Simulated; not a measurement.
# Timings for C3H5BN2O2: HF and r²SCAN

C3H5BN2O2 (SMILES C=NCOB(O)C#N) has 13 atoms, and is taken here as neutral and with spin multiplicity 1. A run at the r²SCAN-D4/def2-SVP level (137 basis functions) finished in 1.8 s, on 4 threads of an Arm Neoverse V2. Every run below took under ten seconds.

Neighbour distances include: C–O 1.41 Å, C–N 1.15 to 1.42 Å, B–O 1.34 to 1.36 Å, B–C 1.55 Å. Single points, run with an electronic-structure code. Each run used 4 threads of an Arm Neoverse V2.

| Method | Basis | Energy (hartree) | Wall time | Notes |
| --- | --- | --- | --- | --- |
| r²SCAN-D4 | def2-SVP (137 functions) | −401.67038 | 1.8 s | no search from other starts |
| HF | STO-3G (45 functions) | −394.71956 | 0.21 s |  |

No cost ratio is given, since the runs differ in settings.

The r²SCAN-D4/def2-SVP run was launched with `dft run input.yaml --threads 4 --pin off --max-ram 7830MiB --events-out events.jsonl --progress --plain --runs-dir runs`.

Each time is the wall time of a single run on a host shared with other jobs, which makes it rough. The program was a development build of December 2026, and later builds may differ in speed. Unless noted, its times include a search for a lower state from other starts. The results hold for the settings shown, and need not be converged.
